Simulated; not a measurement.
# Timings for Mo24AsS46: PBE, HSE06 and more

The system is a supercell of composition Mo24AsS46 with a charge of −1 per cell. A run at the HSE06 level (71 atoms, 1×1×1 shifted k mesh) finished in 44 s, on one NVIDIA H100 GPU and 4 threads of an AMD EPYC 7R13 (Zen 3), building on an earlier run.

Cell: 71 atoms, edges of 10.816, 10.816 and 12.083 Å, angles of 90°, 90° and 120°, 17.24 Å³ per atom. Single points with forces, run with an electronic-structure code. Settings: no spin polarisation. Each one ran with one NVIDIA H100 GPU and 4 threads of an AMD EPYC 7R13 (Zen 3).
- PBE (plane waves to 420 eV with PAW (an earlier set); 2×2×2 shifted mesh; started from an earlier run; also populations and analysis of states): 28 s; gap 0.93 eV, largest force 0.097 eV/Å
- r²SCAN (plane waves to 500 eV with PAW (an earlier set); 1×1×1 shifted mesh): 14 s; gap 1.30 eV, largest force 0.465 eV/Å
- HSE06 (plane waves to 420 eV with PAW (an earlier set); 1×1×1 shifted mesh; started from an earlier run; also populations and analysis of states): 44 s; gap 1.82 eV, largest force 0.726 eV/Å

No ratio to PBE is drawn for r²SCAN or HSE06, since the runs differ in settings. A busy host probably lengthened the run of r²SCAN.

Each time is the wall time of a single run on a host shared with other jobs, which makes it rough. Other jobs may have used the GPU too. The program was a development build of December 2026, and later builds may differ in speed. Gaps lie between the cell's highest filled and lowest empty level on the k mesh. The results hold for the settings shown, and need not be converged.
